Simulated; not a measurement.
# CCuFS at 2 levels of theory: results, times and hardware

CCuFS (SMILES F[C]1[S][Cu-]1) has 4 atoms, and is taken here with a charge of −1 and with spin multiplicity 2. A run at the r²SCAN-D4/def2-SVPD level (104 basis functions) finished in 5.4 s, on 2 threads of an Arm Neoverse V1. Every run below took under ten seconds.

Neighbour distances: Cu–S 2.16 Å, Cu–C 1.84 Å, C–S 1.82 Å, C–F 1.43 Å. Single points, run with an electronic-structure code. Settings: unrestricted. Hardware for each run: 2 threads of an Arm Neoverse V1.

| Method | Basis | Energy (hartree) | Wall time | Notes |
| --- | --- | --- | --- | --- |
| r²SCAN-D4 | def2-SVPD (104 functions) | −2176.08957 | 5.4 s | no search from other starts |
| HF | STO-3G (37 functions) | −2149.02144 | 4.8 s |  |

No ratio is drawn from the two times, since the runs differ in settings. ⟨S²⟩ of the unrestricted determinant reaches 1.80, against 0.75 for a pure spin state.

The r²SCAN-D4/def2-SVPD run was launched with `dft run input.yaml --threads 2 --pin off --max-ram 4350MiB --events-out events.jsonl --progress --plain --runs-dir runs`.

Times are wall-clock times, each measured once on a shared host, where other jobs can slow it. The times of the program are those of a development build of December 2026. Unless noted, its times include a search for a lower state from other starts. Results belong to these settings; their convergence is not shown here.
